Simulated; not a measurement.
# Timings for C3H7BNP: r²SCAN, CCSD(T) and more

C3H7BNP (SMILES CC#CB(N)P) has 13 atoms, and is taken here as neutral and with spin multiplicity 1. A run at the CCSD(T)/def2-SVP level (123 basis functions) took 20 s, on 2 threads of an AMD EPYC 7R43 (Zen 3). Every run below took under a minute.

Neighbour distances include: B–P 1.95 Å, C–C 1.22 to 1.46 Å, B–N 1.40 Å, B–C 1.53 Å. Single points, computed with an electronic-structure code. Each one ran with 2 threads of an AMD EPYC 7R43 (Zen 3).
- MP2 (def2-TZVPP, 295 functions; 10 frozen orbitals): 11 s; energy −538.58526 hartree, correlation energy −0.93792 hartree
- CCSD(T) (def2-SVP, 123 functions; 10 frozen orbitals): 20 s; energy −538.16309 hartree, correlation energy −0.85305 hartree

No ratio is drawn from the two times, since the runs differ in settings.

Another geometry was used too. Neighbour distances include: B–P 1.93 Å, C–C 1.21 to 1.45 Å, B–N 1.39 Å, B–C 1.51 Å. Single point, computed with an electronic-structure code. Settings: def2-SVP (123 functions); no search from other starts. r²SCAN-D4 took 2.3 s on 2 threads of an AMD EPYC 7R43 (Zen 3). Result: energy −539.08797 hartree.

The CCSD(T)/def2-SVP run was launched with `dft run input.yaml --threads 2 --pin off --max-ram 4350MiB --events-out events.jsonl --progress --plain --runs-dir runs`.

Each time is the wall time of a single run on a host shared with other jobs, which makes it rough. The times of the program are those of a development build of December 2026. Unless noted, its times include a search for a lower state from other starts. Results belong to these settings; their convergence is not shown here.
